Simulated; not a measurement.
# C2H6Cr: results and run times by method

C2H6Cr has 9 atoms, and is taken here with a charge of −1 and with spin multiplicity 2. A run at the PBE0/def2-TZVP level (143 basis functions) took 39 s, on 2 threads of an Intel Xeon 6975P-C (Granite Rapids). Every run below took under a minute.

Neighbour distances: Cr–C 2.02 Å, C–H 1.10 to 1.11 Å. Single point with forces, run with an electronic-structure code. Settings: def2-mTZVP (89 functions); unrestricted; no search from other starts. r²SCAN50 took 5.5 s on 2 threads of an Intel Xeon 6975P-C (Granite Rapids). Result: energy −1124.06200 hartree.

⟨S²⟩ of the unrestricted determinant reaches 2.50, against 0.75 for a pure spin state.

Another geometry was used too. Neighbour distances: Cr–C 2.19 to 2.48 Å, C–H 0.85 to 1.25 Å. No bond of normal length joins C2H5Cr and H, which come within 1.43 Å. The geometry need not be a minimum. Single point, computed with an electronic-structure code. Settings: def2-TZVP (143 functions); unrestricted. PBE0 took 39 s on 2 threads of an Intel Xeon 6975P-C (Granite Rapids). Result: energy −1123.73578 hartree.

⟨S²⟩ of the unrestricted determinant reaches 2.58, against 0.75 for a pure spin state.

The PBE0/def2-TZVP run was launched with `dft run in.yaml --threads 2 --pin off --events-out ev --progress --plain --max-ram 4352MiB`.

Times are wall-clock times, each measured once on a shared host, where other jobs can slow it. The times of the program are those of a development build of December 2026. Unless noted, its times include a search for a lower state from other starts. The results hold for the settings shown, and need not be converged.
